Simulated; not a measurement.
# The cost of calculations on Si23CO48

The system is a supercell of composition Si23CO48 with a charge of +1 per cell. A run at the HSE06 level (72 atoms, 1×1×1 shifted k mesh) needed 27 s, on one NVIDIA GB200 GPU and 8 threads of an Arm Neoverse V2. Every run below took under a minute.

Cell: 72 atoms, edges of 9.902, 9.902 and 10.886 Å, angles of 90°, 90° and 120°, 12.84 Å³ per atom. Single point with forces, populations and analysis of states, run with an electronic-structure code. Settings: plane waves to 420 eV with PAW; a 1×1×1 shifted k mesh; spin-polarised; symmetry off. HSE06 took 27 s on one NVIDIA GB200 GPU and 8 threads of an Arm Neoverse V2. Result: gap 0.25 eV, largest force 1.009 eV/Å, net moment 1.00 μB.

At one k point in this cell, the results of HSE06 may be off. The forces show that the atoms are well away from equilibrium.

Starting cell: 72 atoms, edges of 9.902, 9.902 and 10.886 Å, angles of 90°, 90° and 120°, 12.84 Å³ per atom. Its atoms' positions may differ from those above. Relaxation of the atoms, computed with an electronic-structure code. Further output: populations. Settings: plane waves to 420 eV with PAW; a 1×1×1 shifted k mesh; spin-polarised; symmetry off. PBEsol took 8.7 s on one NVIDIA GB200 GPU and 8 threads of an Arm Neoverse V2. Result: gap 0.03 eV, net moment 0.98 μB.

The HSE06 run was launched with `dft run in.yaml --threads 8 --pin off --max-ram 118750MiB --runs-dir r --events-out ev --progress --plain --backend cuda --devices 0, --max-vram 170GiB`.

Each time is the wall time of a single run on a host shared with other jobs, which makes it rough. Other jobs may have used the GPU too. The program was a development build of December 2026, and later builds may differ in speed. With spin, its times can include a search for a lower state. Gaps lie between the cell's highest filled and lowest empty level on the k mesh. The 1×1×1 mesh is coarse, and a denser one would cost more. Results belong to these settings; their convergence is not shown here.
